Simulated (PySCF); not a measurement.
# Timings for CBrFO2: CAM-B3LYP and PBE0

CBrFO2 (SMILES FBr.O=C=O) has 5 atoms, and is taken here as neutral and with spin multiplicity 1. An NMR calculation at the PBE0/pcSseg-2 level (207 basis functions) needed 24 s in PySCF, on 1 thread of an Arm Neoverse V1. Every run below took under a minute.

Neighbour distances: Br–F 1.78 Å, C–O 1.16 Å. No bond of normal length joins BrF and CO2, which come within 2.72 Å. TDDFT calculation with polarisability, run with PySCF 2.14.0 (with in-house routines). Settings: def2-SVPD (130 functions); density fitting. CAM-B3LYP (6 singlets and 2 triplets) took 14 s on 1 thread of an Arm Neoverse V1. Result: lowest singlet excitation 3.58 eV, HOMO–LUMO gap 8.16 eV.

The geometry is the same as above. NMR calculation with field gradients, run with PySCF 2.14.0 (with in-house routines). Settings: pcSseg-2 (207 functions); density fitting. PBE0 took 24 s on 1 thread of an Arm Neoverse V1. Result: mean C shielding 51.9 ppm, HOMO–LUMO gap 5.61 eV.

Each time is the wall time of a single run on a host shared with other jobs, which makes it rough. Results belong to these settings; their convergence is not shown here.
